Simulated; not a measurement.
# Timings for CH4BrSi: HF and r²SCAN

CH4BrSi (SMILES [SiH3][CH-]Br) has 7 atoms, and is taken here with a charge of −1 and with spin multiplicity 1. A run at the r²SCAN-D4/def2-SVPD level (117 basis functions) finished in 3.3 s, on 2 threads of an Intel Xeon at 2.5 GHz (Skylake/Cascade Lake). Every run below took under ten seconds.

Neighbour distances: C–Br 2.03 Å, Si–C 1.83 Å, Si–H 1.48 to 1.50 Å, C–H 1.11 Å. Single points, run with an electronic-structure code. Each run used 2 threads of an Intel Xeon at 2.5 GHz (Skylake/Cascade Lake).

| Method | Basis | Energy (hartree) | Wall time | Notes |
| --- | --- | --- | --- | --- |
| r²SCAN-D4 | def2-SVPD (117 functions) | −2903.65413 | 3.3 s | no search from other starts |
| HF | STO-3G (36 functions) | −2869.78426 | 0.41 s |  |

No ratio is drawn from the two times, since the runs differ in settings.

The r²SCAN-D4/def2-SVPD run was launched with `dft run input.yaml --threads 2 --pin off --max-ram 4350MiB --events-out events.jsonl --progress --plain --runs-dir runs`.

Each time is the wall time of a single run on a shared host, where other jobs can slow it. The program was a development build of December 2026, and later builds may differ in speed. Unless noted, its times include a search for a lower state from other starts. The results hold for the settings shown, and need not be converged.
